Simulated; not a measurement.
# Timings for CH3AlGaP: PBE0, CCSD(T) and more

CH3AlGaP has 7 atoms, and is taken here as neutral and with spin multiplicity 1. A run at the CCSD(T)/def2-SVP level (97 basis functions) took 33 s, on 1 thread of an AMD EPYC (Zen 3). Every run below took under a minute.

Neighbour distances include: Ga–P 2.46 Å, Ga–Al 2.71 Å, Ga–C 2.41 Å, C–P 1.70 Å. Single points, computed with an electronic-structure code. Each run used 1 thread of an AMD EPYC (Zen 3).
- PBE0 (def2-TZVPD, 204 functions; also forces): 33 s; energy −2547.99545 hartree, HOMO–LUMO gap 3.97 eV, dipole 1.37 D
- MP2 (def2-TZVPP, 205 functions; 20 frozen orbitals): 32 s; energy −2546.10878 hartree, correlation energy −0.60765 hartree
- CCSD(T) (def2-SVP, 97 functions; 20 frozen orbitals): 33 s; energy −2545.57791 hartree, correlation energy −0.57252 hartree

No ratio to PBE0/def2-TZVPD is drawn for MP2/def2-TZVPP or CCSD(T)/def2-SVP, since the runs differ in settings.

The CCSD(T)/def2-SVP run was launched with `dft run input.yaml --threads 1 --pin off --max-ram 2610MiB --events-out events.jsonl --progress --plain --runs-dir runs`.

Times are wall-clock times, each measured once on a shared host, where other jobs can slow it. The program was a development build of December 2026, and later builds may differ in speed. Unless noted, its times include a search for a lower state from other starts. The results hold for the settings shown, and need not be converged.
